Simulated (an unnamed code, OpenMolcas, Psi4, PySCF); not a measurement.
# What PBE and CCSD(T) cost for SrF

SrF (SMILES [F][Sr]) has 2 atoms, and is taken here as neutral and with spin multiplicity 4, which need not be its ground state.

Neighbour distances: Sr–F 1.94 Å. Single points, computed with the unnamed code. Settings: STO-3G (27 functions); unrestricted. Each one ran with 1 thread of an Arm Neoverse V1.

| Method | Energy (hartree) | Correlation energy (hartree) | Wall time | Notes |
| --- | --- | --- | --- | --- |
| BLYP | −3198.46499 | – | 12 s |  |
| PBE | −3198.02288 | – | 9.9 s |  |
| r²SCAN | −3198.65212 | – | 35 s |  |
| HF | −3196.84949 | – | 0.79 s |  |
| HSE06 | −3198.28575 | – | 6.9 s |  |
| PBE0 | −3198.28627 | – | 5.7 s |  |
| ωB97X | −3198.66122 | – | 44 s |  |
| B2PLYP | −3198.17010 | – | 11 s | 15 frozen orbitals |
| MP2 | −3196.85655 | −0.00706 | 1.4 s | 15 frozen orbitals |
| RPA@PBE | −3196.89500 | −0.05703 | 17 s | 15 frozen orbitals |
| CCSD(T) | −3196.85836 | −0.00888 | 1.6 s | 15 frozen orbitals |
| CCSDT | −3196.85839 | −0.00890 | 2.6 s | 15 frozen orbitals |
| CCSDT(Q) | −3196.85838 | −0.00889 | 4.5 s | 15 frozen orbitals |
| CCSDTQ | −3196.85838 | −0.00889 | 62 s | 15 frozen orbitals |
| full CI | −3196.85838 | – | 2.2 s | 15 frozen orbitals |

No ratio to PBE is drawn for the higher levels, because of different settings or searches for a lower state.

Another geometry was used too. Neighbour distances: Sr–F 2.08 Å. Single points, run with Psi4 1.11. Settings: def2-TZVPP (71 functions); unrestricted; core potential.

| Method | Energy (hartree) | Correlation energy (hartree) | Dipole (D) | Notes |
| --- | --- | --- | --- | --- |
| SVWN5 | −129.59572 | – | 2.40 | also forces |
| r²SCAN | −130.32271 | – | 1.16 | also forces |
| HF | −129.66977 | – | 2.75 | also forces |
| PBE0 | −130.25285 | – | 3.25 | also forces |
| DSD-PBEP86 | −130.14477 | – | – | 1 frozen orbital; density fitting for correlation |
| MP2 | −130.05325 | −0.38349 | – | 1 frozen orbital |
| MP3 | −130.07694 | −0.40717 | – | 1 frozen orbital |
| CCSD(T) | −130.08810 | −0.41833 | – | 1 frozen orbital |

No ratio to SVWN5 is drawn for the higher levels, since the runs differ in hardware or settings. MP2 gives 92 % of the correlation energy of CCSD(T). A busy host probably lengthened the run of CCSD(T).

Neighbour distances: Sr–F 1.94 Å. Single points, computed with PySCF 2.14.0. Settings: def2-TZVPP (71 functions); unrestricted; core potential. Each run used 1 thread of an Arm Neoverse V2.

| Method | Energy (hartree) | Correlation energy (hartree) | Dipole (D) | Notes |
| --- | --- | --- | --- | --- |
| revPBE | −130.31087 | – | 1.61 |  |
| TPSS | −130.31916 | – | 1.44 |  |
| PBE0 | −130.22885 | – | 1.14 |  |
| B2PLYP | −130.20102 | – | – | 1 frozen orbital |
| CCSD(T) | −130.06557 | −0.42205 | – | 1 frozen orbital |

Neighbour distances: Sr–F 2.08 Å. Single points, run with OpenMolcas 26.06. Settings: def2-TZVPP (71 functions); core potential. Each run used 1 thread of an Arm Neoverse V1.

| Method | Energy (hartree) | Dipole (D) | Notes |
| --- | --- | --- | --- |
| PBE | −130.25330 | 1.06 | unrestricted |
| r²SCAN | −130.32473 | 3.58 | unrestricted |
| HF | −129.66977 | 2.75 | unrestricted |
| B3LYP | −130.36356 | 3.41 | unrestricted |
| CCSD(T) | −130.08803 | – | 1 frozen orbital; restricted open-shell |

The CCSD(T)/def2-TZVPP (Psi4) run was launched with `psi4 --qcschema job.json -n 1 --memory 2200MB`.

Each time is the wall time of a single run on a host shared with other jobs, which makes it rough. The times of the unnamed code are those of a development build of December 2026. Unless noted, its times include a search for a lower state from other starts. Results belong to these settings; their convergence is not shown here.
